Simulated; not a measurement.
What PBE and CCSD(T) cost for CH8AlNSi

CH8AlNSi has 12 atoms, and is taken here as neutral and with spin multiplicity 1. A run at the CCSD(T)/def2-TZVPP level (258 basis functions) finished in 99 s, on 4 threads of an Intel Xeon at 2.5 GHz. Every run below took under five minutes.

Neighbour distances include: Al–Si 2.46 Å, Al–N 1.77 Å, Al–C 1.95 Å, Si–H 1.49 Å. The geometry need not be a minimum. Single points, run with an electronic-structure code. Each one ran with 4 threads of an Intel Xeon at 2.5 GHz.

Method     Basis                       Energy (hartree)  Correlation energy (hartree)  HOMO–LUMO gap (eV)  Wall time  Notes
LDA        def2-TZVPP (258 functions)  −626.60070        –                             –                   2.7 s
PBE-D4     def2-TZVPP (258 functions)  −629.27709        –                             –                   4.0 s
B97M-V     def2-TZVPP (258 functions)  −629.55221        –                             –                   11 s
r²SCAN-D4  def2-TZVPP (258 functions)  −629.58153        –                             –                   6.0 s
HF         STO-3G (36 functions)       −620.47533        –                             –                   0.31 s
B3LYP-D4   def2-TZVPP (258 functions)  −629.76001        –                             –                   5.5 s
PBE0-D4    def2-TZVPP (258 functions)  −629.34335        –                             6.50                6.0 s
ωB97M-V    def2-TZVPP (258 functions)  −629.59186        –                             –                   13 s
B2PLYP     def2-TZVPP (258 functions)  −629.36678        –                             –                   10 s       12 frozen orbitals
MP2        def2-QZVPP (494 functions)  −628.59409        −0.64666                      –                   32 s       12 frozen orbitals
RPA@PBE    def2-TZVPP (258 functions)  −628.95275        −1.07565                      –                   8.5 s      12 frozen orbitals
CCSD(T)    def2-TZVPP (258 functions)  −628.60965        −0.68323                      –                   99 s       12 frozen orbitals

With matching settings and hardware, B2PLYP/def2-TZVPP took about 2.5 times as long as PBE-D4/def2-TZVPP, RPA@PBE/def2-TZVPP about 2.1 times and CCSD(T)/def2-TZVPP about 25 times. No ratio to PBE-D4/def2-TZVPP is drawn for MP2/def2-QZVPP, since the runs differ in settings.

The CCSD(T)/def2-TZVPP run was launched with:
    dft run in.yaml --threads 4 --pin off --events-out ev --progress --plain --max-ram 9574MiB

Times are wall-clock times, each measured once on a shared host, where other jobs can slow it. The times of the program are those of a development build of December 2026. Unless noted, its times include a search for a lower state from other starts. Results belong to these settings; their convergence is not shown here.
